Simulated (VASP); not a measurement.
What PBE and r²SCAN cost for AcRe

The system is a crystal of composition AcRe. A run at the r²SCAN level (2 atoms, 10×10×10 k mesh) took 6.8 min in VASP, with 1 MPI rank on an Intel Xeon.

Cell: 2 atoms, space group Pm-3m, edges of 3.702, 3.702 and 3.699 Å, angles of 90°, 25.34 Å³ per atom. Single point with forces and stress, run with VASP 6.6.1. Settings: plane waves to 800 eV with PAW (Ac, Re); a 10×10×10 k mesh; no spin polarisation. r²SCAN took 6.8 min with 1 MPI rank on an Intel Xeon. Result: no gap, pressure 0.0 GPa.

The time of r²SCAN includes a first step with PBE, which took 1.7 min.

Another cell: 4 atoms, edges of 7.461, 3.721 and 3.709 Å, angles of 93.4°, 94.3° and 85.7°, 25.57 Å³ per atom. Single point with forces and stress, run with VASP 6.6.1. Settings: plane waves to 600 eV with PAW (Ac, Re); a 4×7×7 k mesh; no spin polarisation. PBE took 4.7 min with 1 MPI rank on an AMD EPYC (Zen 5). Result: no gap, pressure 0.0 GPa.

Each step of the r²SCAN run was launched with:
    mpirun -np 1 vasp_std > vasp.out

Times are wall-clock times, each measured once on a host shared with other jobs, which makes it rough. The results hold for the settings shown, and need not be converged.
